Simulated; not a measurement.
# What PBEsol and HSE06 cost for C215O

The system is a supercell of composition C215O with a charge of +1 per cell. A run at the HSE06 level (216 atoms, 1×1×1 shifted k mesh) needed 2.9 min, on one NVIDIA GB300 GPU and 8 threads of an Arm Neoverse V2.

Cell: 216 atoms, edges of 10.661 Å, angles of 90°, 5.61 Å³ per atom. Single point with forces, populations and analysis of states, computed with an electronic-structure code. Settings: plane waves to 420 eV with PAW; a 1×1×1 shifted k mesh; spin-polarised; symmetry off. HSE06 took 2.9 min on one NVIDIA GB300 GPU and 8 threads of an Arm Neoverse V2. Result: gap 2.62 eV, largest force 0.799 eV/Å, net moment 1.00 μB.

The forces show that the atoms are well away from equilibrium.

Starting cell: 216 atoms, edges of 10.661 Å, angles of 90°, 5.61 Å³ per atom. Its atoms' positions may differ from those above. Relaxation of the atoms, computed with an electronic-structure code. Further output: populations. Settings: plane waves to 420 eV with PAW; a 1×1×1 shifted k mesh; spin-polarised; symmetry off. PBEsol took 28 s on one NVIDIA GB300 GPU and 8 threads of an Arm Neoverse V2. Result: gap 0.97 eV, net moment 1.00 μB.

The HSE06 run was launched with `dft run in.yaml --threads 8 --pin off --max-ram 118750MiB --runs-dir r --events-out ev --progress --plain --backend cuda --devices 0,`.

Each time is the wall time of a single run on a shared host, where other jobs can slow it. Other jobs may have used the GPU too. The program was a development build of December 2026, and later builds may differ in speed. With spin, its times can include a search for a lower state. Gaps lie between the cell's highest filled and lowest empty level on the k mesh. The results hold for the settings shown, and need not be converged.
